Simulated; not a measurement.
# C5H7N2O: results and run times by method

C5H7N2O (SMILES CC(=O)c1c[nH+]c[nH]1) has 15 atoms, and is taken here with a charge of +1 and with spin multiplicity 1. A run at the CCSD(T)/def2-SVP level (147 basis functions) finished in 32 s, on 4 threads of an Arm Neoverse V2. Every run below took under a minute.

Neighbour distances include: C–O 1.21 Å, C–N 1.33 to 1.38 Å, C–C 1.37 to 1.50 Å, N–H 1.02 Å. Single points, computed with an electronic-structure code. Each run used 4 threads of an Arm Neoverse V2.
- MP2 (def2-TZVPP, 346 functions; 8 frozen orbitals): 7.5 s; energy −378.52815 hartree, correlation energy −1.41536 hartree
- CCSD(T) (def2-SVP, 147 functions; 8 frozen orbitals): 32 s; energy −377.93493 hartree, correlation energy −1.24918 hartree

No ratio is drawn from the two times, since the runs differ in settings.

Another geometry was used too. Neighbour distances include: C–O 1.20 Å, C–N 1.33 to 1.37 Å, C–C 1.37 to 1.50 Å, N–H 1.01 Å. Single point, run with an electronic-structure code. Settings: def2-SVP (147 functions); no search from other starts. r²SCAN-D4 took 1.9 s on 4 threads of an Arm Neoverse V2. Result: energy −378.74956 hartree.

The CCSD(T)/def2-SVP run was launched with `dft run input.yaml --threads 4 --pin off --max-ram 7830MiB --events-out events.jsonl --progress --plain --runs-dir runs`.

Each time is the wall time of a single run on a shared host, where other jobs can slow it. The times of the program are those of a development build of December 2026. Unless noted, its times include a search for a lower state from other starts. Results belong to these settings; their convergence is not shown here.
